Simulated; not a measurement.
# How long does r²SCAN take for CrFeO3?

The system is a crystal of composition CrFeO3. A run at the r²SCAN level (10 atoms, 6×6×6 k mesh) needed 28 s, on 8 threads of an Arm Neoverse V1.

Cell: 10 atoms, space group R32, edges of 5.473 Å, angles of 55.5°, 10.37 Å³ per atom. Single points with forces, stress, bands on a path and populations, computed with an electronic-structure code. Settings: a 6×6×6 k mesh; spin-polarised. Each run used 8 threads of an Arm Neoverse V1.

| Method | Basis | Gap (eV) | Pressure (GPa) | Net moment (μB) | Wall time | Notes |
| --- | --- | --- | --- | --- | --- | --- |
| PBE+U | PAW, 420 eV | 1.96 | 0.0 | 4.00 | 37 s | U = 3.7 eV on Cr, 5.3 eV on Fe |
| r²SCAN | PAW, 500 eV | 0.86 | −10.2 | 4.00 | 28 s |  |

No ratio is drawn from the two times, since the runs differ in settings.

The r²SCAN run was launched with `dft run input.yaml --threads 8 --pin off --max-ram 22528MiB --backend cpu --events-out ev --progress --plain --runs-dir out`.

Each time is the wall time of a single run on a shared host, where other jobs can slow it. The times of the program are those of a development build of December 2026. With spin, its times can include a search for a lower state. Gaps are read on the k mesh, which can miss the band edges. Some runs may not have reached the lowest state. Results belong to these settings; their convergence is not shown here.
